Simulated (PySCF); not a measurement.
# The cost of calculations on C2H6Ce

C2H6Ce has 9 atoms, and is taken here as neutral and with spin multiplicity 1. A run at the ωB97X level (89 basis functions) finished in 6.1 s in PySCF, on 2 threads of an Intel Xeon Platinum 8488C (Sapphire Rapids), building on an earlier run. Every run below took under ten seconds.

Neighbour distances: Ce–C 2.61 Å, C–H 1.11 Å. Single points with forces, computed with PySCF 2.14.0. Settings: Ce lcecp-0-SVP with ECP48, C def2-SVP, H def2-SVP (89 functions); density fitting; 2 f electrons in the core, outside the multiplicity; started from an earlier run. Each one ran with 2 threads of an Intel Xeon Platinum 8488C (Sapphire Rapids).

| Method | Energy (hartree) | HOMO–LUMO gap (eV) | Dipole (D) | Wall time |
| --- | --- | --- | --- | --- |
| BLYP | −106.28090 | 1.77 | 5.53 | 5.7 s |
| ωB97X | −106.34638 | 7.22 | 7.16 | 6.1 s |

No ratio is drawn from the two times, because of a start from an earlier run.

The ωB97X run was launched with `OMP_NUM_THREADS=2 python run.py`.

Times are wall-clock times, each measured once on a host shared with other jobs, which makes it rough. The results hold for the settings shown, and need not be converged.
